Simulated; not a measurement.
Timings for C3H8GeO: r²SCAN, CCSD(T) and more

C3H8GeO (SMILES CC(=O)[CH2][GeH3]) has 13 atoms, and is taken here as neutral and with spin multiplicity 1. A run at the CCSD(T)/def2-SVP level (128 basis functions) finished in 16 s, on 2 threads of an Intel Xeon. Every run below took under a minute.

Neighbour distances include: Ge–C 1.99 Å, C–O 1.21 Å, C–C 1.51 to 1.52 Å, Ge–H 1.54 Å. Single points, computed with an electronic-structure code. Each one ran with 2 threads of an Intel Xeon.

Method   Basis                       Energy (hartree)  Correlation energy (hartree)  Wall time  Notes
MP2      def2-TZVPP (284 functions)  −2269.56367       −0.99996                      11 s       13 frozen orbitals
CCSD(T)  def2-SVP (128 functions)    −2268.98285       −0.90532                      16 s       13 frozen orbitals

No ratio is drawn from the two times, since the runs differ in settings.

Another geometry was used too. Neighbour distances include: Ge–C 1.97 Å, C–O 1.21 Å, C–C 1.50 to 1.51 Å, Ge–H 1.49 Å. Single point, run with an electronic-structure code. Settings: def2-SVP (128 functions); no search from other starts. r²SCAN-D4 took 1.8 s on 2 threads of an Intel Xeon. Result: energy −2270.82158 hartree.

The CCSD(T)/def2-SVP run was launched with:
    dft run input.yaml --threads 2 --pin off --max-ram 4350MiB --events-out events.jsonl --progress --plain --runs-dir runs

Times are wall-clock times, each measured once on a host shared with other jobs, which makes it rough. The program was a development build of December 2026, and later builds may differ in speed. Unless noted, its times include a search for a lower state from other starts. Results belong to these settings; their convergence is not shown here.
